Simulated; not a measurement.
# SnPNH3: results and run times by method

SnPNH3 (SMILES N=[PH]=[SnH]) has 6 atoms, and is taken here as neutral and with spin multiplicity 2. A run at the r²SCAN-D4/def2-SVP level (73 basis functions) took 4.5 s, on 1 thread of an Arm Neoverse V2.

Neighbour distances include: Sn–P 2.48 Å, P–N 1.57 Å, Sn–H 1.78 Å, P–H 1.39 Å. Single points, run with an electronic-structure code. Settings: unrestricted. Each run used 1 thread of an Arm Neoverse V2.

| Method | Basis | Energy (hartree) | Wall time | Notes |
| --- | --- | --- | --- | --- |
| r²SCAN-D4 | def2-SVP (73 functions) | −612.02202 | 4.5 s | no search from other starts; core potential |
| HF | STO-3G (44 functions) | −6355.57330 | 3.3 s |  |

No cost ratio is given, since the runs differ in settings. ⟨S²⟩ of the unrestricted determinant reaches 1.02, against 0.75 for a pure spin state.

The r²SCAN-D4/def2-SVP run was launched with `dft run input.yaml --threads 1 --pin off --max-ram 2610MiB --events-out events.jsonl --progress --plain --runs-dir runs`.

Each time is the wall time of a single run on a shared host, where other jobs can slow it. The program was a development build of December 2026, and later builds may differ in speed. Unless noted, its times include a search for a lower state from other starts. Results belong to these settings; their convergence is not shown here.
